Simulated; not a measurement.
# C6H18SiSn: results and run times by method

C6H18SiSn has 26 atoms, and is taken here with a charge of −1 and with spin multiplicity 2. A run at the PBE0-D4/def2-TZVP level (381 basis functions) took 2.8 min, on 4 threads of an Arm Neoverse V2. Every run below took under five minutes.

Neighbour distances include: Sn–Si 2.60 Å, Sn–C 2.19 to 2.20 Å, C–C 1.53 Å, Si–H 1.51 Å. Single points, computed with an electronic-structure code. Settings: def2-TZVP (381 functions); unrestricted; no search from other starts; core potential. Each one ran with 4 threads of an Arm Neoverse V2.
- PBE-D4 (started from an earlier run): 35 s; energy −742.81949 hartree
- PBE0-D4: 2.8 min; energy −742.89811 hartree
- r²SCAN0-D4 (started from an earlier run): 2.9 min; energy −743.14866 hartree

No ratio to PBE-D4 is drawn for PBE0-D4 or r²SCAN0-D4, because of different settings or a start from an earlier run. The highest filled level lies above zero in at least one run, where the extra charge is then held only by the finite basis.

The PBE0-D4 run was launched with `dft run in.yaml --threads 4 --pin off --events-out ev --progress --plain --max-ram 6963MiB`.

Times are wall-clock times, each measured once on a host shared with other jobs, which makes it rough. The times of the program are those of a development build of December 2026. Results belong to these settings; their convergence is not shown here.
